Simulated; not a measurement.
# The cost of calculations on NaIn15P15

The system is a supercell of composition NaIn15P15 with a charge of −1 per cell. A run at the HSE06 level (31 atoms, 1×1×1 shifted k mesh) finished in 8.5 s, on one NVIDIA H100 GPU and 2 threads of an AMD EPYC 7R13 (Zen 3), building on an earlier run. Every run below took under ten seconds.

Cell: 31 atoms, edges of 10.233 Å, angles of 109.5°, 26.61 Å³ per atom. Single points with forces, computed with an electronic-structure code. Settings: a 1×1×1 shifted k mesh; no spin polarisation. Each one ran with one NVIDIA H100 GPU and 2 threads of an AMD EPYC 7R13 (Zen 3).
- LDA (plane waves to 420 eV with PAW (an earlier set)): 1.7 s; gap 1.21 eV, largest force 0.244 eV/Å
- PBE (plane waves to 550 eV with PAW (an earlier set)): 3.2 s; gap 1.29 eV, largest force 0.032 eV/Å
- r²SCAN (plane waves to 500 eV with PAW (an earlier set)): 2.2 s; gap 1.47 eV, largest force 0.151 eV/Å
- HSE06 (plane waves to 420 eV with PAW (an earlier set); started from an earlier run; also populations and analysis of states): 8.5 s; largest force 0.239 eV/Å

No ratio to PBE is drawn for r²SCAN or HSE06, since the runs differ in settings. At one k point in this cell, the results of HSE06 may be off.

Each time is the wall time of a single run on a shared host, where other jobs can slow it. Other jobs may have used the GPU too. The program was a development build of December 2026, and later builds may differ in speed. Gaps lie between the cell's highest filled and lowest empty level on the k mesh. The 1×1×1 mesh is coarse, and a denser one would cost more. Results belong to these settings; their convergence is not shown here.
